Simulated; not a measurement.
# How long does PBE0 take for Ag2H2O2?

Ag2H2O2 has 6 atoms, and is taken here with a charge of +1 and with spin multiplicity 2. A run at the PBE0-D4/def2-TZVP level (154 basis functions) took 3.3 s, on 4 threads of an Arm Neoverse V1, building on an earlier run.

Neighbour distances: Ag–Ag 2.80 Å, Ag–O 2.24 Å, O–H 0.98 Å. Single points, run with an electronic-structure code. Settings: def2-TZVP (154 functions); unrestricted; no search from other starts; core potential; started from an earlier run. Each run used 4 threads of an Arm Neoverse V1.
- PBE-D4: 2.5 s; energy −445.28392 hartree
- r²SCAN-D4: 6.0 s; energy −445.43740 hartree
- PBE0-D4: 3.3 s; energy −445.22822 hartree

No ratio to PBE-D4 is drawn for r²SCAN-D4 or PBE0-D4, because of a start from an earlier run.

The PBE0-D4 run was launched with `dft run in.yaml --threads 4 --pin off --events-out ev --progress --plain --max-ram 3916MiB`.

Times are wall-clock times, each measured once on a host shared with other jobs, which makes it rough. The program was a development build of December 2026, and later builds may differ in speed. Results belong to these settings; their convergence is not shown here.
